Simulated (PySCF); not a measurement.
# What ωB97X-D and PBE0 cost for C4H9BCl2OSi

C4H9BCl2OSi (SMILES ClB(Cl)[SiH]1CCOCC1) has 18 atoms, and is taken here as neutral and with spin multiplicity 1. An NMR calculation at the PBE0/pcSseg-1 level (219 basis functions) took 87 s in PySCF, on 1 thread of an Arm Neoverse N1. Every run below took under five minutes.

Neighbour distances include: B–Cl 1.75 to 1.76 Å, Si–C 1.89 Å, B–Si 2.02 Å, C–O 1.40 Å. NMR calculations, computed with PySCF 2.14.0 (with in-house routines). Settings: pcSseg-1 (219 functions); density fitting. Hardware for each run: 1 thread of an Arm Neoverse N1.
- PBE0 (continuum solvent, water; also field gradients): 87 s; mean C shielding 145.4 ppm, mean H shielding 28.70 ppm, HOMO–LUMO gap 5.28 eV
- ωB97X-D: 1.8 min; mean C shielding 145.9 ppm, mean H shielding 28.98 ppm, HOMO–LUMO gap 8.87 eV

No cost ratio is given, since the runs differ in settings.

Times are wall-clock times, each measured once on a shared host, where other jobs can slow it. Results belong to these settings; their convergence is not shown here.
